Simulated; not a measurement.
# Timings for CH3AlOS: PBE, CCSD(T) and more

CH3AlOS has 7 atoms, and is taken here as neutral and with spin multiplicity 1. A run at the CCSD(T)/def2-TZVPP level (188 basis functions) needed 43 s, on 2 threads of an Arm Neoverse V1. Every run below took under a minute.

Neighbour distances include: Al–S 2.11 Å, C–S 1.95 Å, Al–C 1.92 Å, C–O 1.38 Å. Single points, run with an electronic-structure code. Settings: def2-TZVPP (188 functions). Each one ran with 2 threads of an Arm Neoverse V1.
- PBE-D4: 2.2 s; energy −755.37913 hartree
- r²SCAN-D4: 4.6 s; energy −755.69569 hartree
- B3LYP-D4: 2.7 s; energy −755.85619 hartree
- PBE0-D4: 3.0 s; energy −755.43219 hartree, HOMO–LUMO gap 5.48 eV
- ωB97M-V: 10 s; energy −755.72998 hartree
- CCSD(T) (12 frozen orbitals): 43 s; energy −754.68103 hartree, correlation energy −0.71217 hartree

On like hardware and at like settings, r²SCAN-D4 took about 2.1 times as long as PBE-D4, ωB97M-V about 4.6 times and CCSD(T) about 20 times.

The CCSD(T) run was launched with `dft run in.yaml --threads 2 --pin off --events-out ev --progress --plain --max-ram 4352MiB`.

Each time is the wall time of a single run on a host shared with other jobs, which makes it rough. The times of the program are those of a development build of December 2026. Unless noted, its times include a search for a lower state from other starts. Results belong to these settings; their convergence is not shown here.
